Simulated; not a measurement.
# The cost of calculations on C2HFMgO

C2HFMgO has 6 atoms, and is taken here with a charge of +2 and with spin multiplicity 1. A run at the B3LYP-D4/def2-TZVP level (162 basis functions) needed 23 s, on 1 thread of an Arm Neoverse N1.

Neighbour distances: C–F 1.33 Å, C–O 1.20 Å, C–C 1.40 Å, C–H 1.09 Å. No bond of normal length joins C2HFO and Mg, which come within 2.83 Å. Single point with forces, computed with an electronic-structure code. Settings: def2-TZVP (162 functions). B3LYP-D4 took 23 s on 1 thread of an Arm Neoverse N1. Result: energy −451.16052 hartree.

Another geometry was used too. Neighbour distances: C–F 1.31 Å, C–O 1.23 Å, C–C 1.36 Å, C–H 1.10 Å. No bond of normal length joins C2HFO and Mg, which come within 2.53 Å. Single point with forces, computed with an electronic-structure code. Settings: def2-TZVP (162 functions). LDA took 5.5 s on 1 thread of an Arm Neoverse V1. Result: energy −448.33008 hartree.

The B3LYP-D4 run was launched with `dft run input.yaml --threads 1 --pin off --max-ram 2560MiB --backend cpu --events-out ev --progress --plain --runs-dir out`.

Each time is the wall time of a single run on a shared host, where other jobs can slow it. The times of the program are those of a development build of December 2026. Unless noted, its times include a search for a lower state from other starts. The results hold for the settings shown, and need not be converged.
